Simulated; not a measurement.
# What PBE and PBE0 cost for SbTe4

SbTe4 has 5 atoms, and is taken here with a charge of −1 and with spin multiplicity 1. A run at the PBE0-D4/def2-TZVPD level (292 basis functions) finished in 8.5 s, on 4 threads of an Intel Xeon 6975P-C (Granite Rapids). Every run below took under ten seconds.

Neighbour distances: Te–Te 2.74 to 2.77 Å, Sb–Te 2.78 to 2.79 Å. Single points, run with an electronic-structure code. Settings: def2-TZVPD (292 functions); no search from other starts; core potential. Each one ran with 4 threads of an Intel Xeon 6975P-C (Granite Rapids).
- PBE-D4 (started from an earlier run): 3.5 s; energy −1312.59171 hartree, HOMO–LUMO gap 0.63 eV
- r²SCAN-D4 (started from an earlier run): 7.0 s; energy −1313.10960 hartree, HOMO–LUMO gap 0.79 eV
- PBE0-D4: 8.5 s; energy −1312.65657 hartree, HOMO–LUMO gap 1.86 eV

No ratio to PBE-D4 is drawn for r²SCAN-D4 or PBE0-D4, because of different settings or a start from an earlier run.

The PBE0-D4 run was launched with `dft run in.yaml --threads 4 --pin off --events-out ev --progress --plain --max-ram 8704MiB`.

Times are wall-clock times, each measured once on a shared host, where other jobs can slow it. The times of the program are those of a development build of December 2026. Results belong to these settings; their convergence is not shown here.
